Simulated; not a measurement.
# The cost of calculations on In2H2Cl2F2

In2H2Cl2F2 has 8 atoms, and is taken here with a charge of +1 and with spin multiplicity 2. A run at the revPBE0-D4/def2-SVP level (126 basis functions) finished in 26 s, on 4 threads of an Arm Neoverse V1.

Neighbour distances: In–In 3.34 Å, In–Cl 2.30 Å, In–F 2.12 Å, In–H 1.68 Å. Single point, computed with an electronic-structure code. Settings: def2-SVP (126 functions); unrestricted; scalar-relativistic; core potential. revPBE0-D4 took 26 s on 4 threads of an Arm Neoverse V1. Result: energy −1503.41579 hartree.

Another geometry was used too. Neighbour distances: In–In 3.29 Å, In–Cl 2.32 to 2.35 Å, In–F 2.12 to 2.15 Å, In–H 1.72 to 1.75 Å. The geometry need not be a minimum. Single point, computed with an electronic-structure code. Settings: def2-SVPD (180 functions); restricted open-shell; core potential. RPBE-D3(BJ) took 62 s on 4 threads of an Arm Neoverse V1. Result: energy −1501.02672 hartree.

The revPBE0-D4/def2-SVP run was launched with `dft run in.yaml --threads 4 --pin off --events-out ev --progress --plain --max-ram 11315MiB`.

Each time is the wall time of a single run on a shared host, where other jobs can slow it. The times of the program are those of a development build of December 2026. Unless noted, its times include a search for a lower state from other starts. The results hold for the settings shown, and need not be converged.
